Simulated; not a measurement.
# Zn32S32O: results and run times by method

The system is a supercell of composition Zn32S32O. A run at the HSE06 level (65 atoms, 1×1×1 shifted k mesh) took 23 s, on one NVIDIA GB200 GPU and 8 threads of an Arm Neoverse V2. Every run below took under a minute.

Cell: 65 atoms, edges of 10.713 Å, angles of 90°, 18.91 Å³ per atom. Single points with forces, populations and analysis of states, computed with an electronic-structure code. Settings: a 1×1×1 shifted k mesh; no spin polarisation; symmetry off.

| Method | Basis | Gap (eV) | Largest force (eV/Å) | Wall time | Hardware |
| --- | --- | --- | --- | --- | --- |
| PBE | PAW, 420 eV | 2.99 | 0.169 | 7.1 s | 1 × NVIDIA H100 + 2 threads, AMD EPYC 7R13 (Zen 3) |
| r²SCAN | PAW, 500 eV | 3.53 | 0.171 | 13 s | 1 × NVIDIA H100 + 2 threads, AMD EPYC 7R13 (Zen 3) |
| HSE06 | PAW, 420 eV | 4.34 | 0.534 | 23 s | 1 × NVIDIA GB200 + 8 threads, Arm Neoverse V2 |

No ratio to PBE is drawn for r²SCAN or HSE06, since the runs differ in hardware or settings. From PBE to HSE06 the gap goes from 2.99 to 4.34 eV.

The HSE06 run was launched with `dft run in.yaml --threads 8 --pin off --max-ram 118750MiB --runs-dir r --events-out ev --progress --plain --backend cuda --devices 0, --max-vram 170GiB`.

Times are wall-clock times, each measured once on a shared host, where other jobs can slow it. Other jobs may have used the GPU too. The program was a development build of December 2026, and later builds may differ in speed. Gaps lie between the cell's highest filled and lowest empty level on the k mesh. Results belong to these settings; their convergence is not shown here.
